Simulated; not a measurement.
# Timings for C4H4ClNS: r²SCAN, CCSD(T) and more

C4H4ClNS (SMILES Cc1nc(Cl)cs1) has 11 atoms, and is taken here as neutral and with spin multiplicity 1. A run at the CCSD(T)/def2-SVP level (126 basis functions) took 32 s, on 2 threads of an Arm Neoverse V1.

Neighbour distances include: C–Cl 1.72 Å, C–S 1.72 to 1.74 Å, C–N 1.30 to 1.36 Å, C–C 1.37 to 1.49 Å. Single points, run with an electronic-structure code. Each run used 2 threads of an Arm Neoverse V1.

| Method | Basis | Energy (hartree) | Correlation energy (hartree) | Wall time | Notes |
| --- | --- | --- | --- | --- | --- |
| MP2 | def2-TZVPP (295 functions) | −1066.57054 | −1.20516 | 16 s | 15 frozen orbitals |
| CCSD(T) | def2-SVP (126 functions) | −1065.87358 | −1.04366 | 32 s | 15 frozen orbitals |

No cost ratio is given, since the runs differ in settings.

Another geometry was used too. Neighbour distances include: C–Cl 1.71 Å, C–S 1.72 to 1.76 Å, C–N 1.28 to 1.35 Å, C–C 1.36 to 1.48 Å. Single point, computed with an electronic-structure code. Settings: def2-SVP (126 functions); no search from other starts. r²SCAN-D4 took 2.3 s on 2 threads of an Intel Xeon at 2.7 GHz. Result: energy −1067.37641 hartree.

The CCSD(T)/def2-SVP run was launched with `dft run input.yaml --threads 2 --pin off --max-ram 5220MiB --events-out events.jsonl --progress --plain --runs-dir runs`.

Each time is the wall time of a single run on a shared host, where other jobs can slow it. The times of the program are those of a development build of December 2026. Unless noted, its times include a search for a lower state from other starts. Results belong to these settings; their convergence is not shown here.
